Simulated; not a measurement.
# CH2Fe: results and run times by method

CH2Fe has 4 atoms, and is taken here with a charge of +1 and with spin multiplicity 2. A run at the RPA@PBE/def2-TZVPP level (123 basis functions) finished in 25 s, on one NVIDIA H100 GPU and 2 threads of an AMD EPYC 7R13 (Zen 3). Every run below took under five minutes.

Neighbour distances: Fe–C 1.70 Å, C–H 1.10 Å. Single points, computed with an electronic-structure code. Settings: def2-TZVPP (123 functions); unrestricted.

| Method | Energy (hartree) | Correlation energy (hartree) | Wall time | Hardware | Notes |
| --- | --- | --- | --- | --- | --- |
| PBE | −1302.35852 | – | 24 s | 1 × NVIDIA H100 + 2 threads, AMD EPYC 7R13 (Zen 3) |  |
| r²SCAN | −1302.59765 | – | 48 s | 1 × NVIDIA H100 + 2 threads, AMD EPYC 7R13 (Zen 3) | also forces |
| HF | −1301.07692 | – | 82 s | 1 thread, AMD EPYC 7R13 (Zen 3) |  |
| B3LYP | −1302.67193 | – | 73 s | 1 × NVIDIA H100 + 2 threads, AMD EPYC 7R13 (Zen 3) |  |
| PBE0 | −1302.35722 | – | 64 s | 1 × NVIDIA H100 + 2 threads, AMD EPYC 7R13 (Zen 3) | also forces |
| ωB97M-V | −1302.53144 | – | 79 s | 1 × NVIDIA H100 + 2 threads, AMD EPYC 7R13 (Zen 3) | also forces |
| B2PLYP | −1302.30945 | – | 34 s | 1 × NVIDIA H100 + 2 threads, AMD EPYC 7R13 (Zen 3) | 10 frozen orbitals |
| RPA@PBE | −1301.67982 | −0.74530 | 25 s | 1 × NVIDIA H100 + 2 threads, AMD EPYC 7R13 (Zen 3) | 10 frozen orbitals |

No ratio to PBE is drawn for the higher levels, because of different settings or searches for a lower state. ⟨S²⟩ of the unrestricted determinant reaches 2.64, against 0.75 for a pure spin state.

The RPA@PBE run was launched with `dft run in.yaml --threads 2 --pin off --events-out ev --progress --plain --max-ram 24576MiB --backend cuda --devices 0, --max-vram 18GiB`.

Times are wall-clock times, each measured once on a host shared with other jobs, which makes it rough. Other jobs may have used the GPU too. The program was a development build of December 2026, and later builds may differ in speed. Unless noted, its times include a search for a lower state from other starts. Results belong to these settings; their convergence is not shown here.
